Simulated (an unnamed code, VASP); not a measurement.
# How long does HSE06 take for Al16N16O?

The system is a supercell of composition Al16N16O. A run at the HSE06 level (33 atoms, 1×1×1 shifted k mesh) needed 10 s in the unnamed code, on one NVIDIA H100 GPU and 2 threads of an AMD EPYC 7R13 (Zen 3), building on an earlier run.

Cell: 33 atoms, edges of 6.260, 6.260 and 10.036 Å, angles of 90°, 90° and 120°, 10.32 Å³ per atom. Single points with forces, computed with the unnamed code. Settings: a 1×1×1 shifted k mesh; no spin polarisation. Each run used one NVIDIA H100 GPU and 2 threads of an AMD EPYC 7R13 (Zen 3).

| Method | Basis | Gap (eV) | Largest force (eV/Å) | Wall time | Notes |
| --- | --- | --- | --- | --- | --- |
| LDA | PAW, 420 eV | 4.59 | 0.467 | 9.6 s |  |
| PBE | PAW, 550 eV | 4.71 | 0.018 | 24 s |  |
| r²SCAN | PAW, 500 eV | 5.30 | 0.299 | 14 s |  |
| HSE06 | PAW, 420 eV | 6.40 | 0.781 | 10 s | started from an earlier run; also populations and analysis of states |

No ratio to PBE is drawn for r²SCAN or HSE06, since the runs differ in settings. The gap is 1.81 eV wider with HSE06 than with LDA.

The cell is the same as above. Single points with forces and stress, run with VASP 6.6.1. Settings: a 1×1×1 shifted k mesh; no spin polarisation.

| Method | Basis | Gap (eV) | Pressure (GPa) | Largest force (eV/Å) | Hardware | Notes |
| --- | --- | --- | --- | --- | --- | --- |
| PBE | PAW (Al, N, O), 520 eV | 4.61 | 5.2 | 0.266 | 1 MPI rank, Intel Xeon Platinum 8481C (Sapphire Rapids) |  |
| r²SCAN | PAW (Al, N, O), 580 eV | 5.28 | 0.4 | 0.285 | 1 MPI rank, Intel Xeon | symmetry off |
| HSE06 | PAW (Al, N, O), 520 eV | 6.43 | −0.6 | 0.674 | 1 MPI rank, Intel Xeon | PRECFOCK = Fast; symmetry off |

From PBE to HSE06 the gap goes from 4.61 to 6.43 eV. r²SCAN and HSE06 include a first step with PBE.

Each step of the HSE06 (VASP) run was launched with `mpirun -np 1 vasp_std > vasp.out`.

Each time is the wall time of a single run on a host shared with other jobs, which makes it rough. Other jobs may have used the GPU too. The times of the unnamed code are those of a development build of December 2026. Gaps lie between the cell's highest filled and lowest empty level on the k mesh. The 1×1×1 mesh is coarse, and a denser one would cost more. Results belong to these settings; their convergence is not shown here.
